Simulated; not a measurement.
# Timings for C4H3F3N2: r²SCAN, CCSD(T) and more

C4H3F3N2 (SMILES FC(F)(F)n1cccn1) has 12 atoms, and is taken here as neutral and with spin multiplicity 1. A run at the CCSD(T)/def2-SVP level (141 basis functions) finished in 1.9 min, on 2 threads of an Intel Xeon at 2.5 GHz (Skylake/Cascade Lake). Every run below took under five minutes.

Neighbour distances include: C–F 1.33 to 1.34 Å, N–N 1.35 Å, C–N 1.32 to 1.43 Å, C–C 1.38 to 1.42 Å. Single points, run with an electronic-structure code. Each run used 2 threads of an Intel Xeon at 2.5 GHz (Skylake/Cascade Lake).
- MP2 (def2-TZVPP, 321 functions; 9 frozen orbitals): 37 s; energy −562.40703 hartree, correlation energy −1.76771 hartree
- CCSD(T) (def2-SVP, 141 functions; 9 frozen orbitals): 1.9 min; energy −561.43589 hartree, correlation energy −1.46477 hartree

No ratio is drawn from the two times, since the runs differ in settings.

Another geometry was used too. Neighbour distances include: C–F 1.33 to 1.34 Å, N–N 1.34 Å, C–N 1.31 to 1.41 Å, C–C 1.37 to 1.41 Å. Single point, computed with an electronic-structure code. Settings: def2-SVP (141 functions); no search from other starts. r²SCAN-D4 took 8.2 s on 2 threads of an Intel Xeon at 2.5 GHz (Skylake/Cascade Lake). Result: energy −562.55631 hartree, HOMO–LUMO gap 5.72 eV.

The CCSD(T)/def2-SVP run was launched with `dft run input.yaml --threads 2 --pin off --max-ram 5220MiB --events-out events.jsonl --progress --plain --runs-dir runs`.

Times are wall-clock times, each measured once on a shared host, where other jobs can slow it. The program was a development build of December 2026, and later builds may differ in speed. Unless noted, its times include a search for a lower state from other starts. Results belong to these settings; their convergence is not shown here.
